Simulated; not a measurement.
# How long does CCSD(T) take for C3H7GaS?

C3H7GaS has 12 atoms, and is taken here as neutral and with spin multiplicity 1. A run at the CCSD(T)/def2-TZVPP level (281 basis functions) took 10 min, on 4 threads of an Arm Neoverse N1.

Neighbour distances include: Ga–S 2.69 Å, Ga–C 2.03 Å, C–S 1.80 Å, C–C 1.33 to 1.48 Å. Single points, computed with an electronic-structure code. Each run used 4 threads of an Arm Neoverse N1.

| Method | Basis | Energy (hartree) | Correlation energy (hartree) | HOMO–LUMO gap (eV) | Dipole (D) | Wall time | Notes |
| --- | --- | --- | --- | --- | --- | --- | --- |
| PBE-D4 | def2-TZVPP (281 functions) | −2440.97754 | – | 4.25 | 1.57 | 6.5 s | also forces |
| r²SCAN-D4 | def2-TZVPP (281 functions) | −2441.48734 | – | 4.68 | 1.57 | 13 s | also forces |
| B3LYP-D4 | def2-TZVPP (281 functions) | −2441.68719 | – | 5.82 | 1.55 | 14 s | also forces |
| PBE0-D4 | def2-TZVPP (281 functions) | −2441.06488 | – | 6.24 | – | 8.5 s |  |
| ωB97X-V | def2-TZVPP (281 functions) | −2441.32282 | – | 10.43 | – | 21 s |  |
| B2PLYP | def2-TZVPP (281 functions) | −2440.98731 | – | – | – | 16 s | 17 frozen orbitals |
| MP2 | def2-QZVPP (540 functions) | −2439.73672 | −1.21182 | – | – | 75 s | 17 frozen orbitals |
| CCSD(T) | def2-TZVPP (281 functions) | −2439.47160 | −1.00333 | – | – | 10 min | 17 frozen orbitals |

With matching settings and hardware, r²SCAN-D4/def2-TZVPP took about 2.0 times as long as PBE-D4/def2-TZVPP, and B3LYP-D4/def2-TZVPP about 2.1 times. No ratio to PBE-D4/def2-TZVPP is drawn for the other higher levels, since the runs differ in settings.

The CCSD(T)/def2-TZVPP run was launched with `dft run in.yaml --threads 4 --pin off --events-out ev --progress --plain --max-ram 10444MiB`.

Each time is the wall time of a single run on a host shared with other jobs, which makes it rough. The program was a development build of December 2026, and later builds may differ in speed. Unless noted, its times include a search for a lower state from other starts. Results belong to these settings; their convergence is not shown here.
